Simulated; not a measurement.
# CHGaLiN at 2 levels of theory: results, times and hardware

CHGaLiN has 5 atoms, and is taken here as neutral and with spin multiplicity 1. A run at the r²SCAN-D4/def2-SVP level (74 basis functions) finished in 1.5 s, on 2 threads of an Arm Neoverse V1.

Neighbour distances include: Ga–N 2.03 Å, C–N 1.28 Å, Li–N 1.88 Å, Li–C 1.89 Å. Single points, computed with an electronic-structure code. Hardware for each run: 2 threads of an Arm Neoverse V1.

| Method | Basis | Energy (hartree) | Wall time | Notes |
| --- | --- | --- | --- | --- |
| r²SCAN-D4 | def2-SVP (74 functions) | −2025.41686 | 1.5 s | no search from other starts |
| HF | STO-3G (34 functions) | −1999.85513 | 0.48 s |  |

No ratio is drawn from the two times, since the runs differ in settings.

The r²SCAN-D4/def2-SVP run was launched with `dft run input.yaml --threads 2 --pin off --max-ram 4350MiB --events-out events.jsonl --progress --plain --runs-dir runs`.

Times are wall-clock times, each measured once on a host shared with other jobs, which makes it rough. The times of the program are those of a development build of December 2026. Unless noted, its times include a search for a lower state from other starts. Results belong to these settings; their convergence is not shown here.
